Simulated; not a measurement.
# How long does CCSDT(Q) take for Ge2F?

Ge2F has 3 atoms, and is taken here as neutral and with spin multiplicity 2. A run at the CCSDT(Q)/cc-pVDZ level (68 basis functions) needed 2.8 min, on 1 thread of an Intel Xeon Platinum 8259CL (Cascade Lake). Every run below took under five minutes.

Neighbour distances: Ge–Ge 2.41 Å, Ge–F 2.01 Å. Single points, run with an electronic-structure code. Settings: cc-pVDZ (68 functions); unrestricted. Each run used 1 thread of an Intel Xeon Platinum 8259CL (Cascade Lake).

| Method | Energy (hartree) | Correlation energy (hartree) | Wall time | Notes |
| --- | --- | --- | --- | --- |
| PBE | −4253.06731 | – | 8.5 s |  |
| revPBE | −4253.43395 | – | 7.5 s |  |
| r²SCAN | −4253.71426 | – | 23 s |  |
| HF | −4250.09628 | – | 39 s |  |
| B3LYP | −4253.87352 | – | 7.5 s |  |
| PBE0 | −4253.16065 | – | 7.5 s |  |
| ωB97M-V | −4253.53274 | – | 28 s |  |
| B2PLYP | −4252.87572 | – | 13 s | 29 frozen orbitals |
| RPA@PBE | −4250.58325 | −0.54082 | 13 s | 29 frozen orbitals |
| CCSD(T) | −4250.45825 | −0.36197 | 78 s | 29 frozen orbitals |
| CCSDT(Q) | −4250.46097 | −0.36468 | 2.8 min | 29 frozen orbitals |

No ratio to PBE is drawn for the higher levels, because of searches for a lower state.

Another geometry was used too. Neighbour distances: Ge–Ge 2.42 Å, Ge–F 1.99 to 2.03 Å. The geometry need not be a minimum. Single points, computed with an electronic-structure code. Settings: cc-pVDZ (68 functions). Hardware for each run: 1 thread of an Intel Xeon Platinum 8259CL (Cascade Lake).

| Method | Energy (hartree) | Correlation energy (hartree) | Wall time | Notes |
| --- | --- | --- | --- | --- |
| PBE | −4253.06739 | – | 6.5 s | unrestricted |
| MP2 | −4250.42114 | −0.32700 | 33 s | 29 frozen orbitals; restricted open-shell; also forces |

No ratio is drawn from the two times, since the runs differ in settings.

The CCSDT(Q) run was launched with `dft run in.yaml --threads 1 --pin off --events-out ev --progress --plain --max-ram 2393MiB`.

Each time is the wall time of a single run on a host shared with other jobs, which makes it rough. The program was a development build of December 2026, and later builds may differ in speed. Unless noted, its times include a search for a lower state from other starts. The results hold for the settings shown, and need not be converged.
